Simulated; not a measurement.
How long does CCSD(T) take for CuAl7?

CuAl7 has 8 atoms, and is taken here as neutral and with spin multiplicity 1. A run at the CCSD(T)/def2-SVP level (157 basis functions) took 16 s, on 4 threads of an AMD EPYC 9R14 (Zen 4), building on an earlier run. Every run below took under a minute.

Neighbour distances: Cu–Al 2.50 to 2.60 Å, Al–Al 2.52 to 2.91 Å. Single points, computed with an electronic-structure code. Settings: no search from other starts; started from an earlier run. Each run used 4 threads of an AMD EPYC 9R14 (Zen 4).

Method     Basis                      Energy (hartree)  Correlation energy (hartree)  HOMO–LUMO gap (eV)  Dipole (D)  Wall time  Notes
PBE-D4     def2-TZVP (304 functions)  −3336.50451       –                             0.74                0.80        5.5 s      also forces
r²SCAN-D4  def2-TZVP (304 functions)  −3337.45003       –                             0.95                –           12 s
B3LYP-D4   def2-TZVP (304 functions)  −3337.80191       –                             1.72                –           12 s
BHLYP-D4   def2-TZVP (304 functions)  −3337.52234       –                             3.23                –           11 s
PBE0-D4    def2-TZVP (304 functions)  −3336.61564       –                             2.00                –           12 s
CCSD(T)    def2-SVP (157 functions)   −3332.34859       −0.87927                      –                   –           16 s       44 frozen orbitals

No ratio to PBE-D4/def2-TZVP is drawn for the higher levels, since the runs differ in settings.

The CCSD(T)/def2-SVP run was launched with:
    dft run in.yaml --threads 4 --pin off --events-out ev --progress --plain --max-ram 4787MiB

Each time is the wall time of a single run on a shared host, where other jobs can slow it. The times of the program are those of a development build of December 2026. The results hold for the settings shown, and need not be converged.
